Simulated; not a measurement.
# What r²SCAN and CCSD(T) cost for C4H7GaS

C4H7GaS has 13 atoms, and is taken here as neutral and with spin multiplicity 1. A run at the CCSD(T)/def2-SVP level (141 basis functions) finished in 92 s, on 2 threads of an AMD EPYC (Zen 3). Every run below took under five minutes.

Neighbour distances include: Ga–S 2.73 Å, Ga–C 1.93 to 1.97 Å, C–S 1.86 Å, C–C 1.23 Å. Single points, computed with an electronic-structure code. Each run used 2 threads of an AMD EPYC (Zen 3).
- MP2 (def2-TZVPP, 312 functions; 18 frozen orbitals): 33 s; energy −2477.40369 hartree, correlation energy −1.06380 hartree
- CCSD(T) (def2-SVP, 141 functions; 18 frozen orbitals): 92 s; energy −2476.74274 hartree, correlation energy −0.96494 hartree

No ratio is drawn from the two times, since the runs differ in settings.

Another geometry was used too. Neighbour distances include: Ga–S 2.62 Å, Ga–C 1.97 to 2.03 Å, C–S 1.87 Å, C–C 1.21 Å. Single point, computed with an electronic-structure code. Settings: def2-SVP (141 functions); no search from other starts. r²SCAN-D4 took 6.6 s on 2 threads of an AMD EPYC (Zen 3). Result: energy −2478.99976 hartree, HOMO–LUMO gap 4.76 eV.

The CCSD(T)/def2-SVP run was launched with `dft run input.yaml --threads 2 --pin off --max-ram 5220MiB --events-out events.jsonl --progress --plain --runs-dir runs`.

Times are wall-clock times, each measured once on a host shared with other jobs, which makes it rough. The program was a development build of December 2026, and later builds may differ in speed. Unless noted, its times include a search for a lower state from other starts. Results belong to these settings; their convergence is not shown here.
